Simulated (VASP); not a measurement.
# ErSe at 2 levels of theory: results, times and hardware

The system is a crystal of composition ErSe. A run at the r²SCAN level (2 atoms, 5×5×5 k mesh) took 7.7 min in VASP, with 1 MPI rank on an Intel Xeon. Every run below took under ten minutes.

Cell: 2 atoms, space group F-43m, edges of 4.435 Å, angles of 60°, 30.83 Å³ per atom. Single points with populations, computed with VASP 6.6.1. Settings: spin-polarised.

| Method | Basis | k mesh | Gap (eV) | Pressure (GPa) | Net moment (μB) | Wall time | Hardware |
| --- | --- | --- | --- | --- | --- | --- | --- |
| PBE | PAW (Er, Se), 600 eV | 7×7×7 | none | 5.0 | 2.11 | 1.8 min | 1 MPI rank, AMD EPYC (Zen 5) |
| r²SCAN | PAW (Er, Se), 800 eV | 5×5×5 | none | 4.8 | 2.69 | 7.7 min | 1 MPI rank, Intel Xeon |

No ratio is drawn from the two times, since the runs differ in hardware and settings. The time of r²SCAN includes a first step with PBE, which took 99 s.

Each step of the r²SCAN run was launched with `mpirun -np 1 vasp_std > vasp.out`.

Each time is the wall time of a single run on a host shared with other jobs, which makes it rough. Some runs may not have reached the lowest state. Results belong to these settings; their convergence is not shown here.
